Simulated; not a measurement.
# Timings for MgSiH2Cl: PBE, CCSD(T) and more

MgSiH2Cl has 5 atoms, and is taken here with a charge of −1 and with spin multiplicity 1. A run at the CCSD(T)/def2-TZVPPD level (168 basis functions) needed 28 s, on 2 threads of an AMD EPYC 7B13 (Zen 3). Every run below took under a minute.

Neighbour distances: Si–Cl 2.24 Å, Mg–Cl 2.87 Å, Si–H 1.55 Å. Single points, computed with an electronic-structure code. Settings: def2-TZVPPD (168 functions). Hardware for each run: 2 threads of an AMD EPYC 7B13 (Zen 3).

| Method | Energy (hartree) | Correlation energy (hartree) | HOMO–LUMO gap (eV) | Wall time | Notes |
| --- | --- | --- | --- | --- | --- |
| PBE-D4 | −950.60654 | – | – | 1.6 s |  |
| r²SCAN-D4 | −950.97142 | – | – | 3.3 s |  |
| B3LYP-D4 | −951.13444 | – | – | 2.5 s |  |
| PBE0-D4 | −950.68656 | – | 3.26 | 2.4 s |  |
| ωB97M-V | −951.00279 | – | – | 7.0 s |  |
| CCSD(T) | −949.86435 | −0.59647 | – | 28 s | 11 frozen orbitals |

With matching settings and hardware, r²SCAN-D4 took about 2.0 times as long as PBE-D4, ωB97M-V about 4.4 times and CCSD(T) about 17 times.

The CCSD(T) run was launched with `dft run in.yaml --threads 2 --pin off --events-out ev --progress --plain --max-ram 4352MiB`.

Each time is the wall time of a single run on a host shared with other jobs, which makes it rough. The times of the program are those of a development build of December 2026. Unless noted, its times include a search for a lower state from other starts. The results hold for the settings shown, and need not be converged.
